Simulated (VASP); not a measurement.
The cost of calculations on SnTe3

The system is a crystal of composition SnTe3. A relaxation of cell and atoms at the r²SCAN level (4 atoms, 10×10×10 k mesh) needed 17 min in VASP, with 1 MPI rank on an AMD EPYC (Zen 5).

Starting cell: 4 atoms, space group Pm-3m, edges of 4.848 Å, angles of 90°, 28.48 Å³ per atom. Relaxations of cell and atoms, run with VASP 6.6.1. Settings: a 10×10×10 k mesh; no spin polarisation.

Method  Basis                   Relaxed volume (Å³/atom)  Gap (eV)  Wall time  Hardware
PBE     PAW (Sn_d, Te), 600 eV  29.13                     none      2.8 min    1 MPI rank, Intel Xeon 6975P-C (Granite Rapids)
r²SCAN  PAW (Sn_d, Te), 550 eV  29.18                     none      17 min     1 MPI rank, AMD EPYC (Zen 5)

No cost ratio is given, since the runs differ in hardware and settings. The time of r²SCAN includes a first relaxation with PBE, which took 2.3 min. A busy host probably lengthened the run of PBE.

Each step of the r²SCAN run was launched with:
    mpirun -np 1 vasp_std > vasp.out

Each time is the wall time of a single run on a host shared with other jobs, which makes it rough. The results hold for the settings shown, and need not be converged.
